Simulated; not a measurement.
How long does CCSD(T) take for C3H4ClN?

C3H4ClN has 9 atoms, and is taken here with a charge of +1 and with spin multiplicity 2. A run at the CCSD(T)/cc-pVDZ level (94 basis functions) needed 3.5 min, on 1 thread of an Arm Neoverse V1.

Neighbour distances: C–Cl 1.71 Å, C–N 1.27 to 1.49 Å, C–C 1.49 to 1.55 Å, C–H 1.09 Å. Single points, computed with an electronic-structure code. Settings: cc-pVDZ (94 functions); unrestricted. Each one ran with 1 thread of an Arm Neoverse V1.

Method   Energy (hartree)  Correlation energy (hartree)  Wall time  Notes
PBE      −630.87623        –                             40 s
SVWN5    −628.26615        –                             21 s
r²SCAN   −631.14506        –                             1.8 min
HF       −629.50656        –                             20 s
B3LYP    −631.27958        –                             60 s
BHLYP    −631.15962        –                             40 s
PBE0     −630.92015        –                             55 s
MP2      −630.16012        −0.65355                      23 s       9 frozen orbitals
CCSD(T)  −630.24034        −0.73378                      3.5 min    9 frozen orbitals

No ratio to PBE is drawn for the higher levels, because of different settings or searches for a lower state. MP2 gives 89 % of the correlation energy of CCSD(T).

The CCSD(T) run was launched with:
    dft run in.yaml --threads 1 --pin off --max-ram 2610MiB --events-out events.jsonl --progress --plain --runs-dir runs

Each time is the wall time of a single run on a host shared with other jobs, which makes it rough. The program was a development build of December 2026, and later builds may differ in speed. Unless noted, its times include a search for a lower state from other starts. The results hold for the settings shown, and need not be converged.
